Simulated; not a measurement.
Timings for CH4NSi: r²SCAN, CCSD(T) and more

CH4NSi (SMILES C1[NH2+][Si]1) has 7 atoms, and is taken here with a charge of +1 and with spin multiplicity 1. A run at the CCSD(T)/def2-TZVPP level (160 basis functions) took 37 s, on 1 thread of an AMD EPYC (Zen 3). Every run below took under a minute.

Neighbour distances include: Si–N 1.96 Å, Si–C 1.90 Å, C–N 1.49 Å, N–H 1.02 Å. Single points, run with an electronic-structure code. Hardware for each run: 1 thread of an AMD EPYC (Zen 3).

Method     Basis                    Energy (hartree)  Wall time  Notes
r²SCAN-D4  def2-SVP (66 functions)  −384.19137        3.3 s      no search from other starts
HF         STO-3G (23 functions)    −378.88592        0.37 s

No cost ratio is given, since the runs differ in settings.

Another geometry was used too. Neighbour distances include: Si–N 1.95 Å, Si–C 1.88 Å, C–N 1.48 Å, N–H 1.02 Å. Single point, run with an electronic-structure code. Settings: def2-TZVPP (160 functions). CCSD(T) (7 frozen orbitals) took 37 s on 1 thread of an AMD EPYC (Zen 3). Result: energy −383.84986 hartree, correlation energy −0.51430 hartree.

The CCSD(T)/def2-TZVPP run was launched with:
    dft run input.yaml --threads 1 --pin off --max-ram 2610MiB --events-out events.jsonl --progress --plain --runs-dir runs

Times are wall-clock times, each measured once on a host shared with other jobs, which makes it rough. The program was a development build of December 2026, and later builds may differ in speed. Unless noted, its times include a search for a lower state from other starts. The results hold for the settings shown, and need not be converged.
